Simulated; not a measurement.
# Timings for Cr3O2: PBE, RPA@PBE and more

Cr3O2 has 5 atoms, and is taken here as neutral and with spin multiplicity 1. A run at the RPA@PBE/def2-TZVP level (197 basis functions) needed 42 s, on 4 threads of an Arm Neoverse V1, building on an earlier run.

Neighbour distances: Cr–Cr 1.85 to 2.35 Å, Cr–O 1.68 to 2.07 Å. Single points, run with an electronic-structure code. Settings: no search from other starts. Hardware for each run: 4 threads of an Arm Neoverse V1.

| Method | Basis | Energy (hartree) | Correlation energy (hartree) | HOMO–LUMO gap (eV) | Dipole (D) | Wall time | Notes |
| --- | --- | --- | --- | --- | --- | --- | --- |
| LDA | def2-TZVP (197 functions) | −3276.22060 | – | 0.51 | – | 1.9 s | started from an earlier run |
| PBE-D4 | def2-TZVP (197 functions) | −3283.12066 | – | 0.60 | 1.72 | 4.2 s | started from an earlier run; also forces |
| B97M-V | def2-TZVP (197 functions) | −3283.01084 | – | 1.01 | – | 14 s | started from an earlier run |
| r²SCAN-D4 | def2-TZVP (197 functions) | −3283.71409 | – | 0.90 | – | 8.0 s | started from an earlier run |
| HF | STO-3G (64 functions) | −3244.19236 | – | 9.29 | – | 2.0 s |  |
| BHLYP-D4 | def2-TZVP (197 functions) | −3283.34469 | – | 5.17 | – | 28 s | started from an earlier run |
| PBE0-D4 | def2-TZVP (197 functions) | −3282.92159 | – | 2.96 | – | 11 s | started from an earlier run |
| RPA@PBE | def2-TZVP (197 functions) | −3281.92521 | −3.39557 | – | – | 42 s | 17 frozen orbitals; started from an earlier run |

No ratio to PBE-D4/def2-TZVP is drawn for the higher levels, since the runs differ in settings.

The RPA@PBE/def2-TZVP run was launched with `dft run in.yaml --threads 4 --pin off --events-out ev --progress --plain --max-ram 4787MiB`.

Times are wall-clock times, each measured once on a host shared with other jobs, which makes it rough. The program was a development build of December 2026, and later builds may differ in speed. The results hold for the settings shown, and need not be converged.
